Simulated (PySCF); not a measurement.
# Timings for C4H7FS: KT3 and PBE0

C4H7FS (SMILES FCC1CSC1) has 13 atoms, and is taken here as neutral and with spin multiplicity 1. An NMR calculation at the PBE0/pcSseg-1 level (144 basis functions) took 14 s in PySCF, on 1 thread of an Arm Neoverse V1.

Neighbour distances: C–S 1.83 Å, C–F 1.37 Å, C–C 1.52 to 1.53 Å, C–H 1.09 to 1.10 Å. NMR calculations with field gradients, run with PySCF 2.14.0 (with in-house routines). Settings: pcSseg-1 (144 functions); density fitting. Each run used 1 thread of an Arm Neoverse V1.
- KT3 (also a triplet excitation): 22 s; mean C shielding 135.7 ppm, mean H shielding 28.09 ppm, HOMO–LUMO gap 4.42 eV
- PBE0: 14 s; mean C shielding 139.5 ppm, mean H shielding 28.12 ppm, HOMO–LUMO gap 6.65 eV

No ratio is drawn from the two times, since the runs differ in settings.

Times are wall-clock times, each measured once on a host shared with other jobs, which makes it rough. Results belong to these settings; their convergence is not shown here.
